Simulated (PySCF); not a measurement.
# Timings for C2H7B2Br: TPSS, CCSD(T) and more

C2H7B2Br (SMILES BCB(C)Br) has 12 atoms, and is taken here as neutral and with spin multiplicity 1. A run at the CCSD(T)/6-31G level (77 basis functions) finished in 27 s in PySCF, on 1 thread of an Intel Xeon at 2.7 GHz. Every run below took under five minutes.

Neighbour distances: B–Br 1.88 Å, B–C 1.57 to 1.58 Å, C–H 1.09 Å, B–H 1.17 Å. Single points, computed with PySCF 2.14.0. Hardware for each run: 1 thread of an Intel Xeon at 2.7 GHz.

| Method | Basis | Energy (hartree) | Correlation energy (hartree) | HOMO–LUMO gap (eV) | Dipole (D) | Wall time | Notes |
| --- | --- | --- | --- | --- | --- | --- | --- |
| TPSS | pcseg-1 (118 functions) | −2703.92625 | – | 4.14 | 1.36 | 2.6 min | also forces |
| HF | def2-SVP (123 functions) | −2701.22550 | – | 12.58 | 1.58 | 27 s | also forces |
| B3LYP | 6-31G* (109 functions) | −2704.04656 | – | 5.69 | 1.56 | 95 s | Cartesian functions; also forces |
| PBE0 | def2-SVP (123 functions) | −2703.43201 | – | 6.00 | 1.40 | 91 s | also forces |
| MP2 | 6-311G** (158 functions) | −2702.37256 | −0.75513 | – | – | 2.4 min | 13 frozen orbitals; also forces |
| CCSD(T) | 6-31G (77 functions) | −2701.71531 | −0.50280 | – | – | 27 s | 13 frozen orbitals |

No ratio to TPSS/pcseg-1 is drawn for the higher levels, since the runs differ in settings.

The CCSD(T)/6-31G run was launched with `OMP_NUM_THREADS=1 python job.py`.

Times are wall-clock times, each measured once on a shared host, where other jobs can slow it. The results hold for the settings shown, and need not be converged.
